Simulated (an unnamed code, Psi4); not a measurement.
# CH5NPSi at 2 levels of theory: results, times and hardware

CH5NPSi has 9 atoms, and is taken here as neutral and with spin multiplicity 2. A run at the B3LYP-D3(BJ)/def2-TZVP level (166 basis functions) took 45 s in Psi4, on 1 thread of an Intel Xeon Platinum 8259CL (Cascade Lake).

Neighbour distances include: Si–P 2.26 Å, P–N 1.74 Å, Si–C 1.90 Å, C–N 1.47 Å. Single point, computed with Psi4 1.11. Settings: def2-TZVP (166 functions); unrestricted; density fitting. B3LYP-D3(BJ) took 45 s on 1 thread of an Intel Xeon Platinum 8259CL (Cascade Lake). Result: energy −726.73741 hartree, dipole 2.36 D.

Another geometry was used too. Neighbour distances include: Si–P 2.29 Å, P–N 1.77 Å, Si–C 1.92 Å, C–N 1.44 Å. Single point, run with the unnamed code. Settings: def2-SVP (89 functions); unrestricted HF on 1 thread of an Arm Neoverse V1. Result: energy −724.54374 hartree.

The B3LYP-D3(BJ)/def2-TZVP run was launched with `python run.py`.

Each time is the wall time of a single run on a shared host, where other jobs can slow it. The unnamed code was a development build of December 2026. Results belong to these settings; their convergence is not shown here.
